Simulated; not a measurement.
# RbCaBr3: results and run times by method

The system is a crystal of composition RbCaBr3. A run at the r²SCAN level (20 atoms, 3×6×2 k mesh) needed 3.5 min, on 1 thread of an Arm Neoverse V1. Every run below took under five minutes.

Cell: 20 atoms, space group Pnma, edges of 9.693, 4.378 and 16.095 Å, angles of 90°, 34.15 Å³ per atom. Single points with forces and stress, run with an electronic-structure code. Settings: no spin polarisation.

| Method | Basis | k mesh | Gap (eV) | Pressure (GPa) | Largest force (eV/Å) | Wall time | Hardware | Notes |
| --- | --- | --- | --- | --- | --- | --- | --- | --- |
| PBE | PAW, 420 eV | 2×4×1 | 4.39 | 0.6 | 0.019 | 14 s | 1 thread, Intel Xeon 6975P-C (Granite Rapids) |  |
| r²SCAN | PAW, 500 eV | 3×6×2 | 5.09 | −0.1 | 0.018 | 3.5 min | 1 thread, Arm Neoverse V1 | also populations, fields on a grid and field gradients |

No cost ratio is given, since the runs differ in hardware and settings.

The r²SCAN run was launched with `dft run input.yaml --threads 1 --pin off --max-ram 2560MiB --backend cpu --events-out ev --progress --plain --runs-dir out`.

Times are wall-clock times, each measured once on a host shared with other jobs, which makes it rough. The times of the program are those of a development build of December 2026. Gaps are read on the k mesh, which can miss the band edges. Results belong to these settings; their convergence is not shown here.
